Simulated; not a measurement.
# C4H7NS: results and run times by method

C4H7NS (SMILES NC=CC=CS) has 13 atoms, and is taken here as neutral and with spin multiplicity 1. A run at the CCSD(T)/def2-SVP level (123 basis functions) took 29 s, on 2 threads of an Arm Neoverse V1.

Neighbour distances include: C–S 1.76 Å, C–N 1.38 Å, C–C 1.36 to 1.45 Å, S–H 1.36 Å. Single points, run with an electronic-structure code. Each run used 2 threads of an Arm Neoverse V1.

| Method | Basis | Energy (hartree) | Correlation energy (hartree) | Wall time | Notes |
| --- | --- | --- | --- | --- | --- |
| MP2 | def2-TZVPP (295 functions) | −608.60970 | −1.03716 | 13 s | 10 frozen orbitals |
| CCSD(T) | def2-SVP (123 functions) | −608.12647 | −0.92817 | 29 s | 10 frozen orbitals |

No cost ratio is given, since the runs differ in settings.

Another geometry was used too. Neighbour distances include: C–S 1.75 Å, C–N 1.38 Å, C–C 1.34 to 1.44 Å, S–H 1.33 Å. Single point, run with an electronic-structure code. Settings: def2-SVP (123 functions); no search from other starts. r²SCAN-D4 took 3.6 s on 2 threads of an Arm Neoverse V1. Result: energy −609.11134 hartree, HOMO–LUMO gap 3.43 eV.

The CCSD(T)/def2-SVP run was launched with `dft run input.yaml --threads 2 --pin off --max-ram 5220MiB --events-out events.jsonl --progress --plain --runs-dir runs`.

Times are wall-clock times, each measured once on a shared host, where other jobs can slow it. The times of the program are those of a development build of December 2026. Unless noted, its times include a search for a lower state from other starts. The results hold for the settings shown, and need not be converged.
